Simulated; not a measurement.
# Ge10H14: results and run times by method

Ge10H14 has 24 atoms, and is taken here with a charge of +1 and with spin multiplicity 2. A run at the PBE0-D4/def2-TZVP level (564 basis functions) finished in 6.0 s, on one NVIDIA H100 GPU and 4 threads of an AMD EPYC 7R13 (Zen 3).

Neighbour distances: Ge–Ge 2.44 to 2.49 Å, Ge–H 1.56 to 1.57 Å. Single points, run with an electronic-structure code. Settings: def2-TZVP (564 functions); unrestricted; no search from other starts; density fitting. Each one ran with one NVIDIA H100 GPU and 4 threads of an AMD EPYC 7R13 (Zen 3).
- PBE-D4 (started from an earlier run): 4.8 s; energy −20775.22681 hartree
- r²SCAN-D4 (started from an earlier run): 5.5 s; energy −20778.27332 hartree
- PBE0-D4: 6.0 s; energy −20775.76776 hartree

No ratio to PBE-D4 is drawn for r²SCAN-D4 or PBE0-D4, because of different settings or a start from an earlier run. A busy host probably lengthened the runs of PBE-D4, r²SCAN-D4 and PBE0-D4.

The PBE0-D4 run was launched with `dft run in.yaml --threads 4 --pin off --events-out ev --progress --plain --max-ram 46080MiB --backend cuda --devices 0, --max-vram 37GiB`.

Times are wall-clock times, each measured once on a shared host, where other jobs can slow it. Other jobs may have used the GPU too. The times of the program are those of a development build of December 2026. The results hold for the settings shown, and need not be converged.
